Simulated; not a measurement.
# C7H12O2 at 8 levels of theory: results, times and hardware

C7H12O2 has 21 atoms, and is taken here with a charge of +1 and with spin multiplicity 2. A run at the CCSD(T)/def2-TZVPP level (447 basis functions) took 9.1 min, on one NVIDIA H100 GPU and 5 threads of an AMD EPYC 7R13 (Zen 3). Every run below took under ten minutes.

Neighbour distances: C–O 1.20 to 1.21 Å, C–C 1.50 to 1.53 Å, C–H 1.09 to 1.10 Å. Single points, computed with an electronic-structure code. Settings: unrestricted. Each run used one NVIDIA H100 GPU and 5 threads of an AMD EPYC 7R13 (Zen 3).

| Method | Basis | Energy (hartree) | Correlation energy (hartree) | Wall time | Notes |
| --- | --- | --- | --- | --- | --- |
| PBE-D4 | def2-TZVPP (447 functions) | −423.75780 | – | 25 s |  |
| r²SCAN-D4 | def2-TZVPP (447 functions) | −424.03242 | – | 21 s |  |
| B3LYP-D4 | def2-TZVPP (447 functions) | −424.29061 | – | 19 s |  |
| PBE0-D4 | def2-TZVPP (447 functions) | −423.77203 | – | 17 s |  |
| ωB97M-V | def2-TZVPP (447 functions) | −424.06252 | – | 26 s |  |
| B2PLYP | def2-TZVPP (447 functions) | −423.89005 | – | 19 s | 9 frozen orbitals |
| MP2 | def2-QZVPP (873 functions) | −423.35398 | −1.68062 | 75 s | 9 frozen orbitals |
| CCSD(T) | def2-TZVPP (447 functions) | −423.38013 | −1.72601 | 9.1 min | 9 frozen orbitals |

No ratio to PBE-D4/def2-TZVPP is drawn for the higher levels, because of different settings or searches for a lower state. A busy host probably lengthened several of these runs.

The CCSD(T)/def2-TZVPP run was launched with `dft run in.yaml --threads 5 --pin off --events-out ev --progress --plain --max-ram 66560MiB --backend cuda --devices 0, --max-vram 37GiB`.

Times are wall-clock times, each measured once on a host shared with other jobs, which makes it rough. Other jobs may have used the GPU too. The program was a development build of December 2026, and later builds may differ in speed. Unless noted, its times include a search for a lower state from other starts. Results belong to these settings; their convergence is not shown here.
